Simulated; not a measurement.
# CH3AlFGe at 2 levels of theory: results, times and hardware

CH3AlFGe has 7 atoms, and is taken here with a charge of −1 and with spin multiplicity 1. A run at the r²SCAN-D4/def2-SVPD level (129 basis functions) finished in 2.7 s, on 2 threads of an AMD EPYC 7R43 (Zen 3). Every run below took under ten seconds.

Neighbour distances include: Ge–C 1.86 Å, Al–F 1.70 Å, Al–C 1.90 Å, Al–H 1.59 Å. No bond of normal length joins CH2AlFGe and H, which come within 1.92 Å. Single points, run with an electronic-structure code. Each run used 2 threads of an AMD EPYC 7R43 (Zen 3).

| Method | Basis | Energy (hartree) | Wall time | Notes |
| --- | --- | --- | --- | --- |
| r²SCAN-D4 | def2-SVPD (129 functions) | −2458.72487 | 2.7 s | no search from other starts |
| HF | STO-3G (40 functions) | −2427.71492 | 0.30 s |  |

No ratio is drawn from the two times, since the runs differ in settings.

The r²SCAN-D4/def2-SVPD run was launched with `dft run input.yaml --threads 2 --pin off --max-ram 4350MiB --events-out events.jsonl --progress --plain --runs-dir runs`.

Times are wall-clock times, each measured once on a host shared with other jobs, which makes it rough. The program was a development build of December 2026, and later builds may differ in speed. Unless noted, its times include a search for a lower state from other starts. Results belong to these settings; their convergence is not shown here.
